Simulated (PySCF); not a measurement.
# C3H12GeSi: results and run times by method

C3H12GeSi (SMILES [CH3][GeH]([CH3])[CH2][SiH3]) has 17 atoms, and is taken here as neutral and with spin multiplicity 1. A TDDFT calculation at the B3LYP/def2-SVPD level (218 basis functions) took 78 s in PySCF, on 1 thread of an Arm Neoverse N1.

Neighbour distances include: Ge–C 1.98 Å, Si–C 1.89 Å, Ge–H 1.53 Å, Si–H 1.47 Å. TDDFT calculation with polarisability, run with PySCF 2.14.0 (with in-house routines). Settings: def2-SVPD (218 functions); density fitting. B3LYP (8 singlets and 3 triplets) took 78 s on 1 thread of an Arm Neoverse N1. Result: lowest singlet excitation 7.17 eV, HOMO–LUMO gap 8.03 eV.

The geometry is the same as above. NMR calculation with field gradients, run with PySCF 2.14.0 (with in-house routines). Settings: pcSseg-1 (176 functions); density fitting. PBE0 took 47 s on 1 thread of an Arm Neoverse N1. Result: mean C shielding 191.8 ppm, mean H shielding 30.23 ppm, HOMO–LUMO gap 8.96 eV.

Each time is the wall time of a single run on a host shared with other jobs, which makes it rough. Results belong to these settings; their convergence is not shown here.
